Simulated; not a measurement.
# Cu4O: results and run times by method

Cu4O has 5 atoms, and is taken here as neutral and with spin multiplicity 1. A run at the PBE0-D4/def2-TZVP level (211 basis functions) needed 8.5 s, on 4 threads of an Intel Xeon Platinum 8259CL (Cascade Lake).

Neighbour distances: Cu–Cu 2.49 to 2.66 Å, Cu–O 1.88 Å. Single points, run with an electronic-structure code. Settings: def2-TZVP (211 functions); no search from other starts. Hardware for each run: 4 threads of an Intel Xeon Platinum 8259CL (Cascade Lake).

| Method | Energy (hartree) | HOMO–LUMO gap (eV) | Wall time | Notes |
| --- | --- | --- | --- | --- |
| PBE-D4 | −6636.37832 | 0.86 | 3.5 s | started from an earlier run |
| r²SCAN-D4 | −6637.31524 | 1.01 | 8.0 s | started from an earlier run |
| PBE0-D4 | −6636.32837 | 2.52 | 8.5 s |  |

No ratio to PBE-D4 is drawn for r²SCAN-D4 or PBE0-D4, because of different settings or a start from an earlier run.

The PBE0-D4 run was launched with `dft run in.yaml --threads 4 --pin off --events-out ev --progress --plain --max-ram 4787MiB`.

Each time is the wall time of a single run on a host shared with other jobs, which makes it rough. The times of the program are those of a development build of December 2026. Results belong to these settings; their convergence is not shown here.
